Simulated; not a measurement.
# What r²SCAN and CCSD(T) cost for C2H8SiZn

C2H8SiZn (SMILES C[SiH2][CH2][ZnH]) has 12 atoms, and is taken here as neutral and with spin multiplicity 1. A run at the CCSD(T)/def2-SVP level (117 basis functions) took 22 s, on 2 threads of an Arm Neoverse V1.

Neighbour distances include: Zn–C 1.92 Å, Si–C 1.88 to 1.89 Å, Zn–H 1.54 Å, Si–H 1.50 Å. Single points, run with an electronic-structure code. Each run used 2 threads of an Arm Neoverse V1.
- PBE0 (def2-TZVPD, 240 functions; also forces): 11 s; energy −2149.47360 hartree, HOMO–LUMO gap 6.96 eV, dipole 0.85 D
- MP2 (def2-TZVPP, 280 functions; 12 frozen orbitals): 9.0 s; energy −2148.49677 hartree, correlation energy −1.33767 hartree
- CCSD(T) (def2-SVP, 117 functions; 12 frozen orbitals): 22 s; energy −2147.54893 hartree, correlation energy −0.82453 hartree

No ratio to PBE0/def2-TZVPD is drawn for MP2/def2-TZVPP or CCSD(T)/def2-SVP, since the runs differ in settings.

Another geometry was used too. Neighbour distances include: Zn–C 2.01 Å, Si–C 1.89 to 1.90 Å, Zn–H 1.54 Å, Si–H 1.47 to 1.48 Å. Single point, computed with an electronic-structure code. Settings: def2-SVP (117 functions); no search from other starts. r²SCAN-D4 took 2.6 s on 2 threads of an Arm Neoverse V1. Result: energy −2149.40486 hartree.

The CCSD(T)/def2-SVP run was launched with `dft run input.yaml --threads 2 --pin off --max-ram 4350MiB --events-out events.jsonl --progress --plain --runs-dir runs`.

Each time is the wall time of a single run on a host shared with other jobs, which makes it rough. The times of the program are those of a development build of December 2026. Unless noted, its times include a search for a lower state from other starts. Results belong to these settings; their convergence is not shown here.
